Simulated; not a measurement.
# Timings for V2S: PBE, PBE0 and more

V2S has 3 atoms, and is taken here as neutral and with spin multiplicity 3, which need not be its ground state. A run at the PBE0-D4/def2-TZVP level (127 basis functions) finished in 49 s, on 4 threads of an Arm Neoverse V1. Every run below took under five minutes.

Neighbour distances: V–S 2.09 to 2.37 Å. Single points, run with an electronic-structure code. Settings: def2-TZVP (127 functions); unrestricted; no search from other starts. Hardware for each run: 4 threads of an Arm Neoverse V1.
- PBE-D4 (started from an earlier run): 68 s; energy −2285.49442 hartree
- r²SCAN-D4 (started from an earlier run): 42 s; energy −2286.02812 hartree
- PBE0-D4: 49 s; energy −2285.55474 hartree

No ratio to PBE-D4 is drawn for r²SCAN-D4 or PBE0-D4, because of different settings or a start from an earlier run. ⟨S²⟩ of the unrestricted determinant reaches 4.97, against 2.00 for a pure spin state.

The PBE0-D4 run was launched with `dft run in.yaml --threads 4 --pin off --events-out ev --progress --plain --max-ram 3916MiB`.

Each time is the wall time of a single run on a shared host, where other jobs can slow it. The times of the program are those of a development build of December 2026. Results belong to these settings; their convergence is not shown here.
